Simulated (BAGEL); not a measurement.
# C3H3NO at 3 levels of theory: results, times and hardware

C3H3NO has 8 atoms, and is taken here with a charge of +2 and with spin multiplicity 1. A run at the PBE0/cc-pVDZ level (85 basis functions) took 12 s in BAGEL, on 1 thread of an Arm Neoverse V1. Every run below took under a minute.

Neighbour distances include: C–O 1.22 Å, C–N 1.30 Å, C–C 1.21 to 1.46 Å, N–H 1.01 to 1.02 Å. Single points, run with BAGEL 1.2.2. Settings: density fitting with qzvpp-jkfit. Each run used 1 thread of an Arm Neoverse V1.

| Method | Basis | Energy (hartree) | HOMO–LUMO gap (eV) | Wall time |
| --- | --- | --- | --- | --- |
| HF | cc-pVDZ (85 functions) | −243.61702 | 8.70 | 1.6 s |
| B3LYP | 6-31G* (76 functions) | −245.01487 | 0.88 | 12 s |
| PBE0 | cc-pVDZ (85 functions) | −244.75286 | 1.57 | 12 s |

No ratio to HF/cc-pVDZ is drawn for B3LYP/6-31G* or PBE0/cc-pVDZ, because of different settings or a very short run.

The PBE0/cc-pVDZ run was launched with `BAGEL_NUM_THREADS=1 BAGEL job.json > job.out`.

Each time is the wall time of a single run on a host shared with other jobs, which makes it rough. Results belong to these settings; their convergence is not shown here.
